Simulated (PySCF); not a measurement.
Timings for BeSiH2F4: CAM-B3LYP and PBE0

BeSiH2F4 has 8 atoms, and is taken here as neutral and with spin multiplicity 1. An NMR calculation at the PBE0/pcSseg-2 level (236 basis functions) finished in 37 s in PySCF, on 1 thread of an Arm Neoverse V1.

Neighbour distances: Si–F 1.61 to 1.70 Å, Be–Si 2.44 Å, Be–F 1.69 Å, Be–H 1.33 to 1.38 Å. TDDFT calculation with polarisability, run with PySCF 2.14.0 (with in-house routines). Settings: def2-SVPD (144 functions); density fitting. CAM-B3LYP (6 singlets and 2 triplets) took 23 s on 1 thread of an Arm Neoverse V1. Result: lowest singlet excitation 6.63 eV, HOMO–LUMO gap 10.42 eV.

The geometry is the same as above. NMR calculation with field gradients, run with PySCF 2.14.0 (with in-house routines). Settings: pcSseg-2 (236 functions); density fitting. PBE0 took 37 s on 1 thread of an Arm Neoverse V1. Result: mean H shielding 27.20 ppm, HOMO–LUMO gap 8.14 eV.

Times are wall-clock times, each measured once on a shared host, where other jobs can slow it. The results hold for the settings shown, and need not be converged.
